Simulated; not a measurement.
What HF and r²SCAN cost for AlH3O

AlH3O has 5 atoms, and is taken here as neutral and with spin multiplicity 1. A run at the r²SCAN-D4/def2-SVP level (47 basis functions) needed 0.93 s, on 1 thread of an Arm Neoverse V1. Every run below took under ten seconds.

Neighbour distances: Al–O 1.99 Å, Al–H 1.82 to 1.89 Å, O–H 0.97 to 0.99 Å. Single points, run with an electronic-structure code. Hardware for each run: 1 thread of an Arm Neoverse V1.

Method     Basis                    Energy (hartree)  Wall time  Notes
r²SCAN-D4  def2-SVP (47 functions)  −319.18652        0.93 s     no search from other starts
HF         STO-3G (17 functions)    −314.43932        0.08 s

No ratio is drawn from the two times, since the runs differ in settings.

The r²SCAN-D4/def2-SVP run was launched with:
    dft run input.yaml --threads 1 --pin off --max-ram 2610MiB --events-out events.jsonl --progress --plain --runs-dir runs

Times are wall-clock times, each measured once on a host shared with other jobs, which makes it rough. The program was a development build of December 2026, and later builds may differ in speed. Unless noted, its times include a search for a lower state from other starts. The results hold for the settings shown, and need not be converged.
